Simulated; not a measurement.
C5H9Cl2F: results and run times by method

C5H9Cl2F (SMILES CC(F)C(Cl)CCCl) has 17 atoms, and is taken here as neutral and with spin multiplicity 1. A run at the CCSD(T)/def2-SVP level (165 basis functions) needed 68 s, on 4 threads of an Arm Neoverse V1.

Neighbour distances: C–Cl 1.81 to 1.82 Å, C–F 1.40 Å, C–C 1.52 to 1.54 Å, C–H 1.11 Å. Single points, run with an electronic-structure code. Each one ran with 4 threads of an Arm Neoverse V1.

Method   Basis                       Energy (hartree)  Correlation energy (hartree)  Wall time  Notes
MP2      def2-TZVPP (396 functions)  −1214.65573       −1.49177                      15 s       16 frozen orbitals
CCSD(T)  def2-SVP (165 functions)    −1213.78966       −1.27879                      68 s       16 frozen orbitals

No ratio is drawn from the two times, since the runs differ in settings.

Another geometry was used too. Neighbour distances: C–Cl 1.79 Å, C–F 1.38 Å, C–C 1.52 to 1.53 Å, C–H 1.09 to 1.10 Å. Single point, run with an electronic-structure code. Settings: def2-SVP (165 functions); no search from other starts. r²SCAN-D4 took 3.0 s on 4 threads of an Arm Neoverse V1. Result: energy −1215.47378 hartree.

The CCSD(T)/def2-SVP run was launched with:
    dft run input.yaml --threads 4 --pin off --max-ram 7830MiB --events-out events.jsonl --progress --plain --runs-dir runs

Times are wall-clock times, each measured once on a host shared with other jobs, which makes it rough. The program was a development build of December 2026, and later builds may differ in speed. Unless noted, its times include a search for a lower state from other starts. Results belong to these settings; their convergence is not shown here.
